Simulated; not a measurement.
# BH2S2 at 6 levels of theory: results, times and hardware

BH2S2 has 5 atoms, and is taken here with a charge of −1 and with spin multiplicity 1. A run at the CCSD(T)/def2-TZVPPD level (173 basis functions) finished in 23 s, on 2 threads of an Arm Neoverse V2. Every run below took under a minute.

Neighbour distances: B–S 1.62 Å, S–H 1.35 Å, B–H 1.20 Å. No bond of normal length joins BHS and HS, which come within 2.44 Å. Single points, computed with an electronic-structure code. Settings: def2-TZVPPD (173 functions). Each one ran with 2 threads of an Arm Neoverse V2.

| Method | Energy (hartree) | Correlation energy (hartree) | HOMO–LUMO gap (eV) | Wall time | Notes |
| --- | --- | --- | --- | --- | --- |
| PBE-D4 | −822.14068 | – | – | 3.2 s |  |
| r²SCAN-D4 | −822.44900 | – | – | 3.5 s |  |
| B3LYP-D4 | −822.57533 | – | – | 2.6 s |  |
| PBE0-D4 | −822.20635 | – | 3.10 | 2.5 s |  |
| ωB97M-V | −822.46409 | – | – | 7.0 s |  |
| CCSD(T) | −821.50927 | −0.52760 | – | 23 s | 11 frozen orbitals |

At the same numerical settings on the same kind of machine, r²SCAN-D4 took about 1.1 times as long as PBE-D4, ωB97M-V about 2.2 times and CCSD(T) about 7.0 times.

The CCSD(T) run was launched with `dft run in.yaml --threads 2 --pin off --events-out ev --progress --plain --max-ram 4352MiB`.

Times are wall-clock times, each measured once on a shared host, where other jobs can slow it. The program was a development build of December 2026, and later builds may differ in speed. Unless noted, its times include a search for a lower state from other starts. Results belong to these settings; their convergence is not shown here.
